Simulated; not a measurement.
# How long does PBE0 take for CBGeO?

CBGeO (SMILES O=B[C]#[Ge-]) has 4 atoms, and is taken here with a charge of −1 and with spin multiplicity 3, which need not be its ground state. A run at the PBE0/def2-TZVPD level (168 basis functions) needed 24 s, on 1 thread of an Intel Xeon at 2.5 GHz (Skylake/Cascade Lake). Every run below took under a minute.

Neighbour distances: Ge–C 1.73 Å, B–O 1.24 Å, B–C 1.45 Å. Single point, run with an electronic-structure code. Settings: def2-TZVPD (168 functions); unrestricted. PBE0 took 24 s on 1 thread of an Intel Xeon at 2.5 GHz (Skylake/Cascade Lake). Result: energy −2214.79063 hartree.

Another geometry was used too. Neighbour distances: Ge–C 1.74 Å, B–O 1.24 Å, B–C 1.44 Å. Single point, run with an electronic-structure code. Settings: def2-SVPD (101 functions); unrestricted; no search from other starts. r²SCAN-D4 took 9.3 s on 1 thread of an Intel Xeon at 2.5 GHz (Skylake/Cascade Lake). Result: energy −2214.72741 hartree.

The PBE0/def2-TZVPD run was launched with `dft run input.yaml --threads 1 --pin off --max-ram 2610MiB --events-out events.jsonl --progress --plain --runs-dir runs`.

Each time is the wall time of a single run on a shared host, where other jobs can slow it. The times of the program are those of a development build of December 2026. Unless noted, its times include a search for a lower state from other starts. Results belong to these settings; their convergence is not shown here.
